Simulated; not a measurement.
# The cost of calculations on ZrBr2

The system is a crystal of composition ZrBr2. A run at the HSE06 level (3 atoms, 6×6×6 k mesh) finished in 22 min, on 1 thread of an Intel Xeon Platinum 8488C (Sapphire Rapids).

Cell: 3 atoms, space group R3m, edges of 8.164 Å, angles of 25.2°, 28.96 Å³ per atom. Single points, run with an electronic-structure code. Settings: no spin polarisation. Each run used 1 thread of an Intel Xeon Platinum 8488C (Sapphire Rapids).
- PBE (plane waves to 420 eV with PAW; 12×12×12 mesh; started from an earlier run; also analysis of states): 22 s; gap 0.75 eV
- r²SCAN (plane waves to 500 eV with PAW; 12×12×12 mesh; also forces and stress): 51 s; gap 0.94 eV, pressure −0.4 GPa, largest force 0.019 eV/Å
- HSE06 (plane waves to 420 eV with PAW; 6×6×6 mesh; also forces, stress, bands on a path, DOS, populations and fields on a grid): 22 min; gap 1.28 eV, pressure −1.5 GPa, largest force 0.196 eV/Å

No ratio to PBE is drawn for r²SCAN or HSE06, since the runs differ in settings.

The HSE06 run was launched with `dft run input.yaml --threads 1 --pin off --max-ram 2560MiB --backend cpu --events-out ev --progress --plain --runs-dir out`.

Each time is the wall time of a single run on a host shared with other jobs, which makes it rough. The program was a development build of December 2026, and later builds may differ in speed. Gaps are read on the k mesh, which can miss the band edges. The results hold for the settings shown, and need not be converged.
